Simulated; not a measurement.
# The cost of calculations on Nb3GeP3S

The system is a crystal of composition Nb3GeP3S. A run at the r²SCAN level (8 atoms, 6×6×6 k mesh) needed 28 s, on 1 thread of an Intel Xeon Platinum 8488C (Sapphire Rapids). Every run below took under a minute.

Cell: 8 atoms, space group P4mm, edges of 4.916, 4.916 and 5.293 Å, angles of 90°, 15.99 Å³ per atom. Single points with forces and stress, run with an electronic-structure code. Settings: no spin polarisation. Hardware for each run: 1 thread of an Intel Xeon Platinum 8488C (Sapphire Rapids).
- PBE (plane waves to 420 eV with PAW; 4×4×4 mesh): 5.7 s; no gap, pressure 0.0 GPa, largest force 0.138 eV/Å
- r²SCAN (plane waves to 500 eV with PAW; 6×6×6 mesh): 28 s; no gap, pressure −0.9 GPa, largest force 0.151 eV/Å

No ratio is drawn from the two times, since the runs differ in settings.

The r²SCAN run was launched with `dft run input.yaml --threads 1 --pin off --max-ram 2560MiB --backend cpu --events-out ev --progress --plain --runs-dir out`.

Each time is the wall time of a single run on a shared host, where other jobs can slow it. The times of the program are those of a development build of December 2026. Results belong to these settings; their convergence is not shown here.
